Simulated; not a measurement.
# How long does CCSD(T) take for C3H5NO2?

C3H5NO2 (SMILES NC(O)=CC=O) has 11 atoms, and is taken here as neutral and with spin multiplicity 1. A run at the CCSD(T)/def2-TZVPP level (256 basis functions) needed 4.2 min, on 4 threads of an Arm Neoverse V1.

Neighbour distances include: C–O 1.23 to 1.34 Å, C–N 1.34 Å, C–C 1.37 to 1.42 Å, O–H 0.96 Å. Single points, computed with an electronic-structure code. Each one ran with 4 threads of an Arm Neoverse V1.

| Method | Basis | Energy (hartree) | Correlation energy (hartree) | HOMO–LUMO gap (eV) | Dipole (D) | Wall time | Notes |
| --- | --- | --- | --- | --- | --- | --- | --- |
| LDA | def2-TZVPP (256 functions) | −320.08279 | – | 3.63 | – | 1.2 s |  |
| revPBE-D4 | def2-TZVPP (256 functions) | −322.59233 | – | 3.71 | – | 2.1 s |  |
| B97M-V | def2-TZVPP (256 functions) | −322.60659 | – | 4.20 | – | 9.5 s |  |
| r²SCAN-D4 | def2-TZVPP (256 functions) | −322.49071 | – | 4.08 | 4.02 | 4.9 s | also forces |
| HSE06-D4 | def2-TZVPP (256 functions) | −322.28641 | – | 4.96 | – | 3.2 s |  |
| PBE0-D4 | def2-TZVPP (256 functions) | −322.30260 | – | 5.74 | – | 2.8 s |  |
| r²SCANh-D4 | def2-TZVPP (256 functions) | −322.47025 | – | 4.85 | – | 5.5 s |  |
| B2PLYP | def2-TZVPP (256 functions) | −322.41488 | – | – | – | 6.0 s | 6 frozen orbitals |
| MP2 | def2-QZVPP (492 functions) | −322.06237 | −1.23622 | – | – | 26 s | 6 frozen orbitals |
| RPA@PBE | def2-TZVPP (256 functions) | −322.53348 | −1.79392 | – | – | 7.0 s | 6 frozen orbitals |
| CCSD(T) | def2-TZVPP (256 functions) | −322.03396 | −1.22229 | – | – | 4.2 min | 6 frozen orbitals |

On like hardware and at like settings, B2PLYP/def2-TZVPP took about 5.0 times as long as LDA/def2-TZVPP, RPA@PBE/def2-TZVPP about 5.8 times and CCSD(T)/def2-TZVPP about 210 times. No ratio to LDA/def2-TZVPP is drawn for r²SCAN-D4/def2-TZVPP or MP2/def2-QZVPP, since the runs differ in settings.

The CCSD(T)/def2-TZVPP run was launched with `dft run in.yaml --threads 4 --pin off --events-out ev --progress --plain --max-ram 10444MiB`.

Each time is the wall time of a single run on a host shared with other jobs, which makes it rough. The program was a development build of December 2026, and later builds may differ in speed. Unless noted, its times include a search for a lower state from other starts. The results hold for the settings shown, and need not be converged.
